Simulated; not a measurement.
# C4H2Li at 2 levels of theory: results, times and hardware

C4H2Li (SMILES [CH]1[Li]2[C]3[CH][C]123) has 7 atoms, and is taken here as neutral and with spin multiplicity 2. A run at the r²SCAN-D4/def2-SVP level (75 basis functions) took 4.5 s, on 1 thread of an Arm Neoverse V1. Every run below took under ten seconds.

Neighbour distances: C–C 1.28 to 1.57 Å, Li–C 1.99 to 2.17 Å, C–H 1.07 Å. Single points, computed with an electronic-structure code. Settings: unrestricted. Hardware for each run: 1 thread of an Arm Neoverse V1.

| Method | Basis | Energy (hartree) | Wall time | Notes |
| --- | --- | --- | --- | --- |
| r²SCAN-D4 | def2-SVP (75 functions) | −160.74961 | 4.5 s | no search from other starts |
| HF | STO-3G (27 functions) | −157.86844 | 0.50 s |  |

No cost ratio is given, since the runs differ in settings. ⟨S²⟩ of the unrestricted determinant reaches 0.98, against 0.75 for a pure spin state.

The r²SCAN-D4/def2-SVP run was launched with `dft run input.yaml --threads 1 --pin off --max-ram 2610MiB --events-out events.jsonl --progress --plain --runs-dir runs`.

Times are wall-clock times, each measured once on a host shared with other jobs, which makes it rough. The program was a development build of December 2026, and later builds may differ in speed. Unless noted, its times include a search for a lower state from other starts. The results hold for the settings shown, and need not be converged.
